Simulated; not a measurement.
# How long does CCSD(T) take for C4H11BO?

C4H11BO has 17 atoms, and is taken here with a charge of +1 and with spin multiplicity 2. A run at the CCSD(T)/def2-SVP level (139 basis functions) finished in 2.5 min, on 4 threads of an Arm Neoverse V2, building on an earlier run. Every run below took under five minutes.

Neighbour distances include: C–O 1.42 Å, B–O 1.36 Å, C–C 1.52 Å, B–C 1.57 to 1.59 Å. Single points, run with an electronic-structure code. Settings: unrestricted; no search from other starts. Each one ran with 4 threads of an Arm Neoverse V2.
- PBE-D4 (def2-TZVP, 252 functions; started from an earlier run): 5.5 s; energy −258.58408 hartree
- PBE0-D4 (def2-TZVP, 252 functions): 9.5 s; energy −258.60590 hartree
- ωB97X-V (def2-TZVP, 252 functions; started from an earlier run): 47 s; energy −258.82980 hartree
- CCSD(T) (def2-SVP, 139 functions; 6 frozen orbitals; started from an earlier run): 2.5 min; energy −257.84456 hartree, correlation energy −0.90820 hartree

No ratio to PBE-D4/def2-TZVP is drawn for PBE0-D4/def2-TZVP, ωB97X-V/def2-TZVP or CCSD(T)/def2-SVP, because of different settings or a start from an earlier run. The T1 diagnostic reaches 0.057, so coupled cluster is less dependable here than usual.

The CCSD(T)/def2-SVP run was launched with `dft run in.yaml --threads 4 --pin off --events-out ev --progress --plain --max-ram 4787MiB`.

Times are wall-clock times, each measured once on a shared host, where other jobs can slow it. The program was a development build of December 2026, and later builds may differ in speed. The results hold for the settings shown, and need not be converged.
